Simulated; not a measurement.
# Timings for Sn12GeH20: PBE and PBE0

Sn12GeH20 has 33 atoms, and is taken here as neutral and with spin multiplicity 3, which need not be its ground state. A run at the PBE0-D4/def2-TZVP level (768 basis functions) took 41 s, on one NVIDIA H100 GPU and 2 threads of an AMD EPYC 7R13 (Zen 3).

Neighbour distances: Sn–Sn 2.81 to 2.82 Å, Sn–Ge 2.64 Å, Sn–H 1.74 Å, Ge–H 1.57 Å. Single points, run with an electronic-structure code. Settings: def2-TZVP (768 functions); unrestricted; no search from other starts; density fitting; core potential. Each run used one NVIDIA H100 GPU and 2 threads of an AMD EPYC 7R13 (Zen 3).

| Method | Energy (hartree) | Wall time | Notes |
| --- | --- | --- | --- |
| PBE-D4 | −4660.43425 | 25 s | started from an earlier run |
| PBE0-D4 | −4660.61060 | 41 s |  |

No cost ratio is given, since the runs differ in settings.

The PBE0-D4 run was launched with `dft run in.yaml --threads 2 --pin off --events-out ev --progress --plain --max-ram 32768MiB --backend cuda --devices 0, --max-vram 18GiB`.

Times are wall-clock times, each measured once on a host shared with other jobs, which makes it rough. Other jobs may have used the GPU too. The times of the program are those of a development build of December 2026. The results hold for the settings shown, and need not be converged.
